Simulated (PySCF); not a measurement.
# The cost of calculations on C4H6Cl2Se

C4H6Cl2Se (SMILES CC(=[Se])CC(Cl)Cl) has 13 atoms, and is taken here as neutral and with spin multiplicity 1. A TDDFT calculation at the HSE06/def2-SVPD level (223 basis functions) took 64 s in PySCF, on 1 thread of an Arm Neoverse V2.

Neighbour distances: C–Se 1.77 Å, C–Cl 1.78 Å, C–C 1.48 to 1.52 Å, C–H 1.09 Å. TDDFT calculations with polarisability, computed with PySCF 2.14.0 (with in-house routines). Settings: def2-SVPD (223 functions); density fitting. Each run used 1 thread of an Arm Neoverse V2.
- HSE06 (6 singlets and 5 triplets): 64 s; lowest singlet excitation 2.12 eV, HOMO–LUMO gap 2.97 eV
- PBE0 (6 singlets and 2 triplets; also fields on a grid): 48 s; lowest singlet excitation 2.12 eV, HOMO–LUMO gap 3.74 eV
- ωB97X (1 singlet and 5 triplets; Tamm–Dancoff): 51 s; lowest singlet excitation 2.20 eV, HOMO–LUMO gap 8.12 eV

No ratio to HSE06 is drawn for PBE0 or ωB97X, since the runs differ in settings.

Each time is the wall time of a single run on a shared host, where other jobs can slow it. Results belong to these settings; their convergence is not shown here.
